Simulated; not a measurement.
# SiPH3O at 11 levels of theory: results, times and hardware

SiPH3O (SMILES O1[SiH2]P1) has 6 atoms, and is taken here as neutral and with spin multiplicity 1. A run at the CCSD(T)/def2-TZVPP level (157 basis functions) finished in 15 s, on 2 threads of an Arm Neoverse V1. Every run below took under a minute.

Neighbour distances include: Si–P 2.15 Å, P–O 1.73 Å, Si–O 1.67 Å, P–H 1.43 Å. Single points, computed with an electronic-structure code. Each run used 2 threads of an Arm Neoverse V1.

| Method | Basis | Energy (hartree) | Correlation energy (hartree) | HOMO–LUMO gap (eV) | Dipole (D) | Wall time | Notes |
| --- | --- | --- | --- | --- | --- | --- | --- |
| LDA | def2-TZVPP (157 functions) | −704.95919 | – | 4.20 | – | 0.85 s |  |
| BLYP-D4 | def2-TZVPP (157 functions) | −707.92454 | – | 4.24 | – | 1.5 s |  |
| B97M-V | def2-TZVPP (157 functions) | −707.74559 | – | 4.71 | – | 7.0 s |  |
| r²SCAN-D4 | def2-TZVPP (157 functions) | −707.84079 | – | 4.69 | 1.75 | 3.8 s | also forces |
| CAM-B3LYP-D4 | def2-TZVPP (157 functions) | −707.91949 | – | 8.49 | – | 2.1 s |  |
| HSE06-D4 | def2-TZVPP (157 functions) | −707.58165 | – | 5.45 | – | 2.1 s |  |
| PBE0-D4 | def2-TZVPP (157 functions) | −707.59865 | – | 6.22 | – | 1.9 s |  |
| PBE-QIDH | def2-TZVPP (157 functions) | −707.41075 | – | – | – | 3.3 s | 11 frozen orbitals |
| MP2 | def2-QZVPP (287 functions) | −706.90225 | −0.54574 | – | – | 8.0 s | 11 frozen orbitals |
| RPA@PBE | def2-TZVPP (157 functions) | −707.14057 | −0.85553 | – | – | 2.7 s | 11 frozen orbitals |
| CCSD(T) | def2-TZVPP (157 functions) | −706.89228 | −0.55887 | – | – | 15 s | 11 frozen orbitals |

With matching settings and hardware, PBE-QIDH/def2-TZVPP took about 2.2 times as long as BLYP-D4/def2-TZVPP, RPA@PBE/def2-TZVPP about 1.8 times and CCSD(T)/def2-TZVPP about 9.7 times. No ratio to BLYP-D4/def2-TZVPP is drawn for r²SCAN-D4/def2-TZVPP or MP2/def2-QZVPP, since the runs differ in settings.

The CCSD(T)/def2-TZVPP run was launched with `dft run in.yaml --threads 2 --pin off --events-out ev --progress --plain --max-ram 4352MiB`.

Each time is the wall time of a single run on a shared host, where other jobs can slow it. The times of the program are those of a development build of December 2026. Unless noted, its times include a search for a lower state from other starts. The results hold for the settings shown, and need not be converged.
